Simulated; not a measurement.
# Ba8Zr8ZnO24 at 2 levels of theory: results, times and hardware

The system is a supercell of composition Ba8Zr8ZnO24 with a charge of +1 per cell. A run at the HSE06 level (41 atoms, 1×1×1 shifted k mesh) took 3.7 min, on 8 threads of an Intel Xeon Platinum 8259CL (Cascade Lake).

Cell: 41 atoms, edges of 8.362 Å, angles of 90°, 14.26 Å³ per atom. Single points with forces, populations and analysis of states, computed with an electronic-structure code. Settings: a 1×1×1 shifted k mesh; spin-polarised; symmetry off. Each one ran with 8 threads of an Intel Xeon Platinum 8259CL (Cascade Lake).

| Method | Basis | Gap (eV) | Largest force (eV/Å) | Net moment (μB) | Wall time | Notes |
| --- | --- | --- | --- | --- | --- | --- |
| r²SCAN | PAW, 500 eV | 0.35 | 0.212 | 1.00 | 40 s | also fields on a grid |
| HSE06 | PAW, 420 eV | 0.79 | 0.108 | 1.00 | 3.7 min |  |

No cost ratio is given, since the runs differ in settings. At one k point in this cell, the results of HSE06 may be off.

The HSE06 run was launched with `dft run in.yaml --threads 8 --pin off --max-ram 15200MiB --runs-dir r --events-out ev --progress --plain`.

Each time is the wall time of a single run on a shared host, where other jobs can slow it. The times of the program are those of a development build of December 2026. With spin, its times can include a search for a lower state. Gaps lie between the cell's highest filled and lowest empty level on the k mesh. The 1×1×1 mesh is coarse, and a denser one would cost more. Results belong to these settings; their convergence is not shown here.
